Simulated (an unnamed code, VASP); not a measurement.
The cost of calculations on AlSbTe4

The system is a crystal of composition AlSbTe4. A relaxation of cell and atoms at the r²SCAN+rVV10 level (6 atoms, 6×6×6 k mesh) took 2.7 min in the unnamed code, on 2 threads of an Arm Neoverse V1.

Starting cell: 6 atoms, space group R-3m, edges of 7.014 Å, angles of 46.5°, 27.58 Å³ per atom. Relaxation of cell and atoms, computed with the unnamed code. Settings: plane waves to 500 eV with PAW; a 6×6×6 k mesh; no spin polarisation. r²SCAN+rVV10 took 2.7 min on 2 threads of an Arm Neoverse V1. Result: relaxed volume 28.64 Å³/atom, no gap.

The cell is the same as at the start above. Single point with forces and stress, computed with VASP 6.6.1. Settings: plane waves to 500 eV with PAW (Al, Sb, Te); a 6×6×6 k mesh; no spin polarisation; PBEsol. Result: no gap, pressure 0.1 GPa, largest force 0.018 eV/Å.

The r²SCAN+rVV10 run was launched with:
    dft run input.yaml --threads 2 --pin off --max-ram 2211MiB --backend cpu --events-out ev --progress --plain --runs-dir out

Times are wall-clock times, each measured once on a shared host, where other jobs can slow it. The unnamed code was a development build of December 2026, and later builds may differ in speed. Results belong to these settings; their convergence is not shown here.
